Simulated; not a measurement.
# The cost of calculations on Ga36N36H

The system is a supercell of composition Ga36N36H with a charge of −1 per cell. A run at the HSE06 level (73 atoms, 1×1×1 shifted k mesh) took 17 s, on one NVIDIA H100 GPU and 4 threads of an AMD EPYC 7R13 (Zen 3), building on an earlier run.

Cell: 73 atoms, edges of 9.656, 9.656 and 10.487 Å, angles of 90°, 90° and 120°, 11.60 Å³ per atom. Single points with forces, run with an electronic-structure code. Settings: no spin polarisation. Each run used one NVIDIA H100 GPU and 4 threads of an AMD EPYC 7R13 (Zen 3).

| Method | Basis | k mesh | Gap (eV) | Largest force (eV/Å) | Wall time | Notes |
| --- | --- | --- | --- | --- | --- | --- |
| PBE | PAW (an earlier set), 420 eV | 2×2×2 shifted | 1.71 | 0.081 | 7.8 s | started from an earlier run; also populations and analysis of states |
| r²SCAN | PAW (an earlier set), 500 eV | 2×2×2 shifted | 2.07 | 0.128 | 5.1 s |  |
| HSE06 | PAW (an earlier set), 420 eV | 1×1×1 shifted | 3.42 | 0.076 | 17 s | started from an earlier run; also populations and analysis of states |

No ratio to PBE is drawn for r²SCAN or HSE06, since the runs differ in settings.

Each time is the wall time of a single run on a host shared with other jobs, which makes it rough. Other jobs may have used the GPU too. The times of the program are those of a development build of December 2026. Gaps lie between the cell's highest filled and lowest empty level on the k mesh. The 1×1×1 mesh is coarse, and a denser one would cost more. The results hold for the settings shown, and need not be converged.
